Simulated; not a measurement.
# What PBE and r²SCAN cost for MgMn2Se4O12

The system is a periodic cell of composition MgMn2Se4O12. A run at the r²SCAN level (19 atoms, 4×3×3 k mesh) took 8.0 min, on 2 threads of an Arm Neoverse V2. Every run below took under ten minutes.

Cell: 19 atoms, edges of 5.211, 6.593 and 8.368 Å, angles of 82.2°, 85.7° and 89.5°, 14.95 Å³ per atom. Single points with forces, stress, populations and field gradients, computed with an electronic-structure code. Settings: a 4×3×3 k mesh; spin-polarised. Hardware for each run: 2 threads of an Arm Neoverse V2.
- PBE (plane waves to 420 eV with PAW): 3.1 min; gap 0.87 eV, pressure −1.7 GPa, largest force 0.441 eV/Å, net moment 0.00 μB
- r²SCAN (plane waves to 500 eV with PAW): 8.0 min; gap 1.08 eV, pressure −6.2 GPa, largest force 1.007 eV/Å, net moment 8.00 μB

No cost ratio is given, since the runs differ in settings.

The r²SCAN run was launched with `dft run input.yaml --threads 2 --pin off --max-ram 5120MiB --backend cpu --events-out ev --progress --plain --runs-dir out`.

Times are wall-clock times, each measured once on a host shared with other jobs, which makes it rough. The times of the program are those of a development build of December 2026. With spin, its times can include a search for a lower state. Gaps are read on the k mesh, which can miss the band edges. The results hold for the settings shown, and need not be converged.
